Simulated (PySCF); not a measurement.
What OPBE and PBE0 cost for C5H6F3N

C5H6F3N (SMILES [H]N=C(C)CC(F)=C(F)F) has 15 atoms, and is taken here as neutral and with spin multiplicity 1. An NMR calculation at the PBE0/pcSseg-1 level (183 basis functions) took 22 s in PySCF, on 1 thread of an Arm Neoverse V2. Every run below took under a minute.

Neighbour distances include: C–F 1.32 to 1.35 Å, C–N 1.25 Å, C–C 1.33 to 1.54 Å, N–H 1.02 Å. NMR calculations with field gradients, computed with PySCF 2.14.0 (with in-house routines). Settings: pcSseg-1 (183 functions); density fitting. Each one ran with 1 thread of an Arm Neoverse V2.

Method  Mean C shielding (ppm)  Mean H shielding (ppm)  HOMO–LUMO gap (eV)  Wall time  Notes
OPBE    81.3                    27.80                   4.35                34 s       also a triplet excitation
PBE0    75.4                    27.86                   6.76                22 s

No cost ratio is given, since the runs differ in settings.

Times are wall-clock times, each measured once on a host shared with other jobs, which makes it rough. Results belong to these settings; their convergence is not shown here.
